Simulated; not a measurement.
# InBSiH3F at 2 levels of theory: results, times and hardware

InBSiH3F has 7 atoms, and is taken here as neutral and with spin multiplicity 3, which need not be its ground state. A run at the r²SCAN-D4/def2-SVP level (87 basis functions) took 6.0 s, on 1 thread of an Arm Neoverse V2. Every run below took under ten seconds.

Neighbour distances include: In–Si 2.78 Å, In–F 2.45 Å, B–Si 2.06 Å, B–F 1.49 Å. Single points, run with an electronic-structure code. Settings: unrestricted. Each one ran with 1 thread of an Arm Neoverse V2.

| Method | Basis | Energy (hartree) | Wall time | Notes |
| --- | --- | --- | --- | --- |
| r²SCAN-D4 | def2-SVP (87 functions) | −605.89676 | 6.0 s | no search from other starts; core potential |
| HF | STO-3G (49 functions) | −6092.56122 | 3.6 s |  |

No ratio is drawn from the two times, since the runs differ in settings.

The r²SCAN-D4/def2-SVP run was launched with `dft run input.yaml --threads 1 --pin off --max-ram 2610MiB --events-out events.jsonl --progress --plain --runs-dir runs`.

Times are wall-clock times, each measured once on a shared host, where other jobs can slow it. The times of the program are those of a development build of December 2026. Unless noted, its times include a search for a lower state from other starts. The results hold for the settings shown, and need not be converged.
